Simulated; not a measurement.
# What PBE and HSE06 cost for LaScN2

The system is a crystal of composition LaScN2. A run at the HSE06 level (8 atoms, 4×2×4 k mesh) took 2.9 min, on 4 threads of an Arm Neoverse V1. Every run below took under five minutes.

Cell: 8 atoms, space group Pmc2_1, edges of 3.828, 6.620 and 5.626 Å, angles of 90°, 17.82 Å³ per atom. Single points with forces, stress and bands on a path, computed with an electronic-structure code. Settings: no spin polarisation. Each one ran with 4 threads of an Arm Neoverse V1.

| Method | Basis | k mesh | Gap (eV) | Pressure (GPa) | Largest force (eV/Å) | Wall time | Notes |
| --- | --- | --- | --- | --- | --- | --- | --- |
| PBE | PAW, 420 eV | 6×4×4 | 1.40 | 0.8 | 0.067 | 23 s | also fields on a grid |
| r²SCAN | PAW, 500 eV | 6×4×4 | 1.68 | 0.0 | 0.002 | 23 s |  |
| HSE06 | PAW, 420 eV | 4×2×4 | 2.31 | −0.9 | 0.102 | 2.9 min |  |
| PBE0 | PAW, 420 eV | 4×2×4 | 3.02 | −0.9 | 0.093 | 2.7 min |  |

No ratio to PBE is drawn for r²SCAN, HSE06 or PBE0, since the runs differ in settings.

Starting cell: 8 atoms, space group Pmc2_1, edges of 3.837, 6.618 and 5.655 Å, angles of 90°, 17.95 Å³ per atom. Relaxation of cell and atoms, computed with an electronic-structure code. Settings: plane waves to 500 eV with PAW; a 6×4×4 k mesh; no spin polarisation. r²SCAN took 1.7 min on 4 threads of an Arm Neoverse V1. Result: relaxed volume 17.82 Å³/atom, gap 1.68 eV.

The HSE06 run was launched with `dft run input.yaml --threads 4 --pin off --max-ram 6451MiB --backend cpu --events-out ev --progress --plain --runs-dir out`.

Times are wall-clock times, each measured once on a shared host, where other jobs can slow it. The times of the program are those of a development build of December 2026. Gaps are read on the k mesh, which can miss the band edges. Results belong to these settings; their convergence is not shown here.
